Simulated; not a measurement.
# C4H5FSSi at 3 levels of theory: results, times and hardware

C4H5FSSi (SMILES F[SiH]1C=CC=C1S) has 12 atoms, and is taken here as neutral and with spin multiplicity 1. A run at the CCSD(T)/def2-SVP level (131 basis functions) finished in 12 s, on 2 threads of an Intel Xeon 6975P-C (Granite Rapids).

Neighbour distances include: Si–F 1.64 Å, C–S 1.74 Å, Si–C 1.86 to 1.91 Å, C–C 1.36 to 1.48 Å. Single points, run with an electronic-structure code. Each one ran with 2 threads of an Intel Xeon 6975P-C (Granite Rapids).

| Method | Basis | Energy (hartree) | Correlation energy (hartree) | Wall time | Notes |
| --- | --- | --- | --- | --- | --- |
| MP2 | def2-TZVPP (309 functions) | −941.60579 | −1.16815 | 11 s | 15 frozen orbitals |
| CCSD(T) | def2-SVP (131 functions) | −940.90930 | −1.01572 | 12 s | 15 frozen orbitals |

No ratio is drawn from the two times, since the runs differ in settings.

Another geometry was used too. Neighbour distances include: Si–F 1.61 Å, C–S 1.74 Å, Si–C 1.88 to 1.90 Å, C–C 1.34 to 1.45 Å. Single point, run with an electronic-structure code. Settings: def2-SVP (131 functions); no search from other starts. r²SCAN-D4 took 1.6 s on 2 threads of an Intel Xeon 6975P-C (Granite Rapids). Result: energy −942.38906 hartree, HOMO–LUMO gap 2.57 eV.

The CCSD(T)/def2-SVP run was launched with `dft run input.yaml --threads 2 --pin off --max-ram 5220MiB --events-out events.jsonl --progress --plain --runs-dir runs`.

Each time is the wall time of a single run on a shared host, where other jobs can slow it. The program was a development build of December 2026, and later builds may differ in speed. Unless noted, its times include a search for a lower state from other starts. The results hold for the settings shown, and need not be converged.
